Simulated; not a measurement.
# Timings for Mg32HSe32: PBEsol and HSE06

The system is a supercell of composition Mg32HSe32 with a charge of −1 per cell. A relaxation of the atoms at the HSE06 level (65 atoms, 1×1×1 shifted k mesh) took 37 s, on one NVIDIA GB200 GPU and 8 threads of an Arm Neoverse V2.

Starting cell: 65 atoms, edges of 11.874 Å, angles of 90°, 25.76 Å³ per atom. Relaxation of the atoms, run with an electronic-structure code. Further output: populations and analysis of states. Settings: plane waves to 420 eV with PAW; a 1×1×1 shifted k mesh; no spin polarisation; symmetry off. HSE06 took 37 s on one NVIDIA GB200 GPU and 8 threads of an Arm Neoverse V2. Result: gap 4.08 eV.

Starting cell: 65 atoms, edges of 11.874 Å, angles of 90°, 25.76 Å³ per atom. Its atoms' positions may differ from those above. Relaxation of the atoms, computed with an electronic-structure code. Further output: populations. Settings: plane waves to 420 eV with PAW; a 1×1×1 shifted k mesh; no spin polarisation; symmetry off. PBEsol took 16 s on one NVIDIA GB200 GPU and 8 threads of an Arm Neoverse V2. Result: gap 2.94 eV.

The HSE06 run was launched with `dft run in.yaml --threads 8 --pin off --max-ram 118750MiB --runs-dir r --events-out ev --progress --plain --backend cuda --devices 0, --max-vram 170GiB`.

Times are wall-clock times, each measured once on a shared host, where other jobs can slow it. Other jobs may have used the GPU too. The times of the program are those of a development build of December 2026. Gaps lie between the cell's highest filled and lowest empty level on the k mesh. Results belong to these settings; their convergence is not shown here.
